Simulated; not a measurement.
# B6H2: results and run times by method

B6H2 has 8 atoms, and is taken here as neutral and with spin multiplicity 1. A run at the CCSD(T)/def2-TZVPP level (214 basis functions) finished in 40 s, on 4 threads of an Arm Neoverse V2, building on an earlier run. Every run below took under a minute.

Neighbour distances: B–B 1.54 to 1.91 Å, B–H 1.20 Å. Single points, run with an electronic-structure code. Settings: no search from other starts; started from an earlier run. Each one ran with 4 threads of an Arm Neoverse V2.

| Method | Basis | Energy (hartree) | Correlation energy (hartree) | HOMO–LUMO gap (eV) | Dipole (D) | Wall time | Notes |
| --- | --- | --- | --- | --- | --- | --- | --- |
| PBE-D4 | def2-TZVP (198 functions) | −149.88086 | – | 2.66 | 0.19 | 1.8 s | also forces |
| revPBE-D4 | def2-TZVP (198 functions) | −150.10740 | – | 2.69 | – | 1.5 s |  |
| r²SCAN-D4 | def2-TZVP (198 functions) | −150.01225 | – | 3.01 | – | 3.0 s |  |
| PBE0-D4 | def2-TZVP (198 functions) | −149.89925 | – | 4.32 | – | 1.9 s |  |
| r²SCANh-D4 | def2-TZVP (198 functions) | −150.00489 | – | 3.62 | – | 3.2 s |  |
| CCSD(T) | def2-TZVPP (214 functions) | −149.68156 | −0.67489 | – | – | 40 s | 6 frozen orbitals |

No ratio to PBE-D4/def2-TZVP is drawn for the higher levels, since the runs differ in settings.

The CCSD(T)/def2-TZVPP run was launched with `dft run in.yaml --threads 4 --pin off --events-out ev --progress --plain --max-ram 3916MiB`.

Times are wall-clock times, each measured once on a shared host, where other jobs can slow it. The times of the program are those of a development build of December 2026. Results belong to these settings; their convergence is not shown here.
